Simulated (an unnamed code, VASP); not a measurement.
# The cost of calculations on SrPt2As2

The system is a crystal of composition SrPt2As2. A run at the r²SCAN level (10 atoms, 4×4×2 k mesh) needed 5.0 min in VASP, with 1 MPI rank on an Intel Xeon Platinum 8559C (Emerald Rapids).

Cell: 10 atoms, space group P4/nmm, edges of 4.543, 4.543 and 9.994 Å, angles of 90°, 20.63 Å³ per atom. Single points with forces and stress, computed with VASP 6.6.1. Settings: plane waves to 520 eV with PAW (As, Pt, Sr_sv); a 4×4×2 k mesh; no spin polarisation.
- PBEsol: 3.1 min with 1 MPI rank on an Intel Xeon Platinum 8488C (Sapphire Rapids); no gap, pressure −5.3 GPa, largest force 0.330 eV/Å
- r²SCAN (also fields on a grid): 5.0 min with 1 MPI rank on an Intel Xeon Platinum 8559C (Emerald Rapids); no gap, pressure −3.3 GPa, largest force 0.360 eV/Å

No ratio is drawn from the two times, since the runs differ in hardware and settings. The time of r²SCAN includes a first step with PBE, which took 87 s.

The starting cell is the same as above. Relaxation of cell and atoms, run with the unnamed code. Settings: plane waves to 500 eV with PAW; an 8×8×4 k mesh; no spin polarisation; r²SCAN. Result: relaxed volume 20.00 Å³/atom, no gap.

Each step of the r²SCAN (VASP) run was launched with `mpirun -np 1 vasp_std > vasp.out`.

Each time is the wall time of a single run on a shared host, where other jobs can slow it. The unnamed code was a development build of December 2026. Results belong to these settings; their convergence is not shown here.
